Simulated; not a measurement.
# Timings for Si2H6ClF: PBE, CCSD(T) and more

Si2H6ClF has 10 atoms, and is taken here as neutral and with spin multiplicity 1. A run at the CCSD(T)/def2-TZVPP level (241 basis functions) took 52 s, on 4 threads of a virtual AMD Turin. Every run below took under a minute.

Neighbour distances: Si–Cl 2.09 Å, Si–Si 2.34 Å, Si–H 1.48 to 1.49 Å, F–H 0.93 Å. No bond of normal length joins Si2H5Cl and HF, which come within 2.23 Å. The geometry need not be a minimum. Single points, computed with an electronic-structure code. Each one ran with 4 threads of a virtual AMD Turin.

| Method | Basis | Energy (hartree) | Correlation energy (hartree) | HOMO–LUMO gap (eV) | Wall time | Notes |
| --- | --- | --- | --- | --- | --- | --- |
| BLYP-D4 | def2-TZVPP (241 functions) | −1142.74281 | – | – | 1.9 s |  |
| PBE-D4 | def2-TZVPP (241 functions) | −1142.16854 | – | – | 1.8 s |  |
| B97M-V | def2-TZVPP (241 functions) | −1142.45133 | – | – | 6.0 s |  |
| r²SCAN-D4 | def2-TZVPP (241 functions) | −1142.62999 | – | – | 3.0 s |  |
| HF | STO-3G (38 functions) | −1127.33354 | – | – | 0.21 s |  |
| B3LYP-D4 | def2-TZVPP (241 functions) | −1142.83495 | – | – | 3.3 s |  |
| PBE0-D4 | def2-TZVPP (241 functions) | −1142.26794 | – | 7.63 | 2.6 s |  |
| ωB97M-V | def2-TZVPP (241 functions) | −1142.64616 | – | – | 5.5 s |  |
| PBE-QIDH | def2-TZVPP (241 functions) | −1141.99851 | – | – | 3.8 s | 16 frozen orbitals |
| MP2 | def2-QZVPP (447 functions) | −1141.23942 | −0.78304 | – | 16 s | 16 frozen orbitals |
| RPA@PBE | def2-TZVPP (241 functions) | −1141.60148 | −1.23821 | – | 4.0 s | 16 frozen orbitals |
| CCSD(T) | def2-TZVPP (241 functions) | −1141.22388 | −0.80296 | – | 52 s | 16 frozen orbitals |

On like hardware and at like settings, PBE-QIDH/def2-TZVPP took about 2.1 times as long as PBE-D4/def2-TZVPP, RPA@PBE/def2-TZVPP about 2.2 times and CCSD(T)/def2-TZVPP about 28 times. No ratio to PBE-D4/def2-TZVPP is drawn for MP2/def2-QZVPP, since the runs differ in settings.

The CCSD(T)/def2-TZVPP run was launched with `dft run in.yaml --threads 4 --pin off --events-out ev --progress --plain --max-ram 9574MiB`.

Each time is the wall time of a single run on a shared host, where other jobs can slow it. The times of the program are those of a development build of December 2026. Unless noted, its times include a search for a lower state from other starts. The results hold for the settings shown, and need not be converged.
